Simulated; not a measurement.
# GaSi at 11 levels of theory: results, times and hardware

GaSi has 2 atoms, and is taken here with a charge of −1 and with spin multiplicity 3, which need not be its ground state. A run at the CCSD(T)/def2-SVP level (50 basis functions) needed 0.99 s, on 1 thread of an Intel Xeon 6975P-C (Granite Rapids).

Neighbour distances: Ga–Si 2.42 Å. Single points, computed with an electronic-structure code. Hardware for each run: 1 thread of an Intel Xeon 6975P-C (Granite Rapids).

| Method | Basis | Energy (hartree) | Correlation energy (hartree) | Wall time | Notes |
| --- | --- | --- | --- | --- | --- |
| LDA | aug-cc-pVDZ (63 functions) | −2210.09920 | – | 3.7 s | unrestricted |
| PBE | aug-cc-pVDZ (63 functions) | −2213.84684 | – | 13 s | unrestricted |
| r²SCAN | aug-cc-pVDZ (63 functions) | −2214.23808 | – | 25 s | unrestricted; also forces |
| HF | aug-cc-pVDZ (63 functions) | −2212.11669 | – | 6.5 s | unrestricted |
| B3LYP | aug-cc-pVDZ (63 functions) | −2214.35160 | – | 9.0 s | unrestricted |
| r²SCAN0 | aug-cc-pVDZ (63 functions) | −2214.20936 | – | 15 s | unrestricted |
| ωB97M-V | aug-cc-pVDZ (63 functions) | −2214.15677 | – | 16 s | unrestricted; also forces |
| B2PLYP | aug-cc-pVDZ (63 functions) | −2213.73758 | – | 10 s | 19 frozen orbitals; unrestricted |
| MP2 | aug-cc-pVDZ (63 functions) | −2212.23787 | −0.12520 | 6.5 s | 19 frozen orbitals; restricted open-shell |
| RPA@PBE | aug-cc-pVDZ (63 functions) | −2212.34092 | −0.26118 | 16 s | 19 frozen orbitals; unrestricted |
| CCSD(T) | def2-SVP (50 functions) | −2212.07315 | −0.28661 | 0.99 s | 14 frozen orbitals; restricted open-shell; no search from other starts |

No ratio to PBE/aug-cc-pVDZ is drawn for the higher levels, because of different settings or searches for a lower state. The highest filled level lies above zero in at least one run, where the extra charge is then held only by the finite basis.

The CCSD(T)/def2-SVP run was launched with `dft run in.yaml --threads 1 --pin off --events-out ev --progress --plain --max-ram 2393MiB`.

Times are wall-clock times, each measured once on a shared host, where other jobs can slow it. The program was a development build of December 2026, and later builds may differ in speed. Unless noted, its times include a search for a lower state from other starts. Results belong to these settings; their convergence is not shown here.
